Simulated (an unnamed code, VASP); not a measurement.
CdBr2: results and run times by method

The system is a crystal of composition CdBr2. A relaxation of cell and atoms at the r²SCAN+rVV10 level (6 atoms, 6×6×6 k mesh) needed 2.8 min in the unnamed code, on 2 threads of an AMD EPYC 7R13 (Zen 3).

Starting cell: 6 atoms, space group I-42d, edges of 7.131 Å, angles of 130.7°, 130.7° and 72.3°, 33.99 Å³ per atom. Relaxation of cell and atoms, run with the unnamed code. Settings: plane waves to 500 eV with PAW; a 6×6×6 k mesh; no spin polarisation. r²SCAN+rVV10 took 2.8 min on 2 threads of an AMD EPYC 7R13 (Zen 3). Result: relaxed volume 32.55 Å³/atom, gap 3.01 eV.

The cell is the same as at the start above. Single point with forces, stress and fields on a grid, computed with VASP 6.6.1. Settings: plane waves to 500 eV with PAW (Br, Cd); a 6×6×6 k mesh; no spin polarisation; PBEsol with 1 MPI rank on an AMD EPYC (Zen 5). Result: gap 2.58 eV, pressure 0.2 GPa, largest force 0.048 eV/Å.

The r²SCAN+rVV10 run was launched with:
    dft run input.yaml --threads 2 --pin off --max-ram 20275MiB --backend cpu --events-out ev --progress --plain --runs-dir out

Each time is the wall time of a single run on a shared host, where other jobs can slow it. The times of the unnamed code are those of a development build of December 2026. Gaps are read on the k mesh, which can miss the band edges. Results belong to these settings; their convergence is not shown here.
